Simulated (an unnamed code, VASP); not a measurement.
# The cost of calculations on Be4SeS3

The system is an interface cell of composition Be4SeS3. A run at the HSE06 level (8 atoms, 4×4×1 k mesh) needed 7.3 min in VASP, with 1 MPI rank on an Intel Xeon Platinum 8481C (Sapphire Rapids).

Cell: 8 atoms, edges of 3.421, 3.421 and 9.932 Å, angles of 90°. Single points with forces and stress, computed with VASP 6.6.1. Settings: plane waves to 520 eV with PAW (Be, S, Se); no spin polarisation. Each one ran with 1 MPI rank on an Intel Xeon Platinum 8481C (Sapphire Rapids).

| Method | k mesh | Gap (eV) | Largest force (eV/Å) | Wall time |
| --- | --- | --- | --- | --- |
| PBEsol | 6×6×2 | 2.34 | 0.012 | 54 s |
| HSE06 | 4×4×1 | 3.41 | 0.028 | 7.3 min |

No cost ratio is given, since the runs differ in settings. The time of HSE06 includes a first step with PBE, which took 21 s.

The cell is the same as above. Single point with forces, populations and analysis of states, computed with the unnamed code. Settings: plane waves to 420 eV with PAW; a 4×4×1 k mesh; no spin polarisation. HSE06 result: gap 3.41 eV, largest force 0.025 eV/Å.

Each step of the HSE06 (VASP) run was launched with `mpirun -np 1 vasp_std > vasp.out`.

Times are wall-clock times, each measured once on a host shared with other jobs, which makes it rough. Gaps lie between the cell's highest filled and lowest empty level on the k mesh. Results belong to these settings; their convergence is not shown here.
